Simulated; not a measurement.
SnSiH3SF3: results and run times by method

SnSiH3SF3 has 9 atoms, and is taken here as neutral and with spin multiplicity 1. A run at the CCSD(T)/def2-SVP level (119 basis functions) needed 6.0 s, on one NVIDIA H100 GPU and 2 threads of an AMD EPYC 7R13 (Zen 3), building on an earlier run. Every run below took under a minute.

Neighbour distances: Sn–S 2.39 Å, Sn–F 1.94 to 1.95 Å, Si–S 2.20 Å, Si–H 1.50 Å. Single points, computed with an electronic-structure code. Settings: no search from other starts.

Method     Basis                      Energy (hartree)  Correlation energy (hartree)  HOMO–LUMO gap (eV)  Dipole (D)  Wall time  Hardware                                            Notes
BLYP-D4    def2-TZVP (235 functions)  −1203.56603       –                             2.99                –           3.5 s      2 threads, AMD EPYC 7R13 (Zen 3)                    core potential; started from an earlier run
PBE-D4     def2-TZVP (235 functions)  −1203.02582       –                             3.09                –           3.1 s      2 threads, AMD EPYC 7R13 (Zen 3)                    core potential; started from an earlier run
r²SCAN-D4  def2-TZVP (235 functions)  −1203.53200       –                             3.57                3.49        7.5 s      2 threads, AMD EPYC 7R13 (Zen 3)                    core potential; started from an earlier run; also forces
HF         STO-3G (63 functions)      −6937.99787       –                             14.86               –           0.75 s     2 threads, AMD EPYC 7R13 (Zen 3)
B3LYP-D4   def2-TZVP (235 functions)  −1203.74612       –                             4.71                –           6.0 s      2 threads, AMD EPYC 7R13 (Zen 3)                    core potential; started from an earlier run
PBE0-D4    def2-TZVP (235 functions)  −1203.08334       –                             5.27                –           6.0 s      2 threads, AMD EPYC 7R13 (Zen 3)                    core potential; started from an earlier run
B2PLYP     def2-TZVP (235 functions)  −1203.00528       –                             –                   –           11 s       2 threads, AMD EPYC 7R13 (Zen 3)                    17 frozen orbitals; core potential; started from an earlier run
MP2        def2-TZVP (235 functions)  −1201.53020       −1.35577                      –                   –           7.0 s      2 threads, AMD EPYC 7R13 (Zen 3)                    17 frozen orbitals; core potential; started from an earlier run
RPA@PBE    def2-TZVP (235 functions)  −1202.14013       −2.07417                      –                   –           11 s       2 threads, AMD EPYC 7R13 (Zen 3)                    17 frozen orbitals; core potential; started from an earlier run
CCSD(T)    def2-SVP (119 functions)   −1200.48569       −0.95761                      –                   –           6.0 s      1 × NVIDIA H100 + 2 threads, AMD EPYC 7R13 (Zen 3)  17 frozen orbitals; core potential; started from an earlier run

No ratio to PBE-D4/def2-TZVP is drawn for the higher levels, because of different hardware or settings or a start from an earlier run.

The CCSD(T)/def2-SVP run was launched with:
    dft run in.yaml --threads 2 --pin off --events-out ev --progress --plain --max-ram 32768MiB --backend cuda --devices 0, --max-vram 18GiB

Each time is the wall time of a single run on a shared host, where other jobs can slow it. Other jobs may have used the GPU too. The program was a development build of December 2026, and later builds may differ in speed. The results hold for the settings shown, and need not be converged.
